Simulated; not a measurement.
# Timings for MoTl2O4: PBEsol and r²SCAN

The system is a crystal of composition MoTl2O4. A relaxation of cell and atoms at the r²SCAN+rVV10 level (7 atoms, 8×8×8 k mesh) needed 2.4 min, on 4 threads of an Arm Neoverse V1. Every run below took under ten minutes.

Starting cell: 7 atoms, space group R-3m, edges of 10.924 Å, angles of 18.1°, 15.64 Å³ per atom. Relaxation of cell and atoms, run with an electronic-structure code. Further output: fields on a grid. Settings: plane waves to 500 eV with PAW; an 8×8×8 k mesh; no spin polarisation. r²SCAN+rVV10 took 2.4 min on 4 threads of an Arm Neoverse V1. Result: relaxed volume 14.97 Å³/atom, no gap.

Starting cell: 7 atoms, space group P1, edges of 11.029, 11.039 and 10.976 Å, angles of 18°, 18.2° and 18.5°, 16.30 Å³ per atom. Relaxation of cell and atoms, computed with an electronic-structure code. Further output: fields on a grid. Settings: plane waves to 420 eV with PAW; a 6×6×6 k mesh; no spin polarisation. PBEsol took 8.2 min on 4 threads of an Arm Neoverse V1. Result: relaxed volume 15.39 Å³/atom, no gap.

The r²SCAN+rVV10 run was launched with `dft run input.yaml --threads 4 --pin off --max-ram 4608MiB --backend cpu --events-out ev --progress --plain --runs-dir out`.

Times are wall-clock times, each measured once on a shared host, where other jobs can slow it. The program was a development build of December 2026, and later builds may differ in speed. The results hold for the settings shown, and need not be converged.
